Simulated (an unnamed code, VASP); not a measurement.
# ScAlH6: PBEsol and r²SCAN

The system is a crystal of composition ScAlH6. A relaxation of cell and atoms at the r²SCAN+rVV10 level (8 atoms, 8×8×8 k mesh) needed 99 min in VASP, with 1 MPI rank on an AMD EPYC (Zen 5).

Starting cell: 8 atoms, space group R-3, edges of 5.062, 3.865 and 3.865 Å, angles of 81.8°, 77.5° and 49.1°, 6.97 Å³ per atom. Relaxation of cell and atoms, computed with VASP 6.6.1. Settings: plane waves to 600 eV with PAW (Al, H, Sc_sv); an 8×8×8 k mesh; no spin polarisation. r²SCAN+rVV10 took 99 min with 1 MPI rank on an AMD EPYC (Zen 5). Result: relaxed volume 7.22 Å³/atom, gap 1.63 eV.

The time of r²SCAN+rVV10 includes a first step with PBE, which took 3.1 min.

Starting cell: 8 atoms, space group P-1, edges of 4.619, 4.667 and 4.996 Å, angles of 63.6°, 89.8° and 61.8°, 10.25 Å³ per atom. Relaxation of cell and atoms, computed with the unnamed code. Further output: fields on a grid. Settings: plane waves to 420 eV with PAW; a 6×6×6 k mesh; no spin polarisation. PBEsol result: relaxed volume 6.97 Å³/atom, gap 1.22 eV.

Each step of the r²SCAN+rVV10 run was launched with `mpirun -np 1 vasp_std > vasp.out`.

Each time is the wall time of a single run on a shared host, where other jobs can slow it. The unnamed code was a development build of December 2026. Gaps are read on the k mesh, which can miss the band edges. Results belong to these settings; their convergence is not shown here.
